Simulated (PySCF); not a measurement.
# How long does BHandHLYP take for C4H9BClN?

C4H9BClN (SMILES C=CB(Cl)N(C)C) has 16 atoms, and is taken here as neutral and with spin multiplicity 1. An NMR calculation at the BHandHLYP/pcSseg-1 level (171 basis functions) finished in 15 s in PySCF, on 1 thread of an Arm Neoverse V2. Every run below took under a minute.

Neighbour distances include: B–Cl 1.75 Å, C–N 1.45 Å, C–C 1.33 Å, B–N 1.39 Å. NMR calculation, computed with PySCF 2.14.0 (with in-house routines). Settings: pcSseg-1 (171 functions); density fitting. BHandHLYP took 15 s on 1 thread of an Arm Neoverse V2. Result: mean C shielding 94.1 ppm, mean H shielding 27.65 ppm, HOMO–LUMO gap 8.55 eV.

Neighbour distances include: B–Cl 1.75 Å, C–N 1.45 Å, C–C 1.33 Å, B–N 1.39 Å. NMR calculation, run with PySCF 2.14.0 (with in-house routines). Settings: pcSseg-1 (171 functions); density fitting. BP86 took 30 s on 1 thread of an AMD EPYC 7B13 (Zen 3). Result: mean C shielding 90.3 ppm, mean H shielding 27.38 ppm, HOMO–LUMO gap 4.30 eV.

Each time is the wall time of a single run on a host shared with other jobs, which makes it rough. Results belong to these settings; their convergence is not shown here.
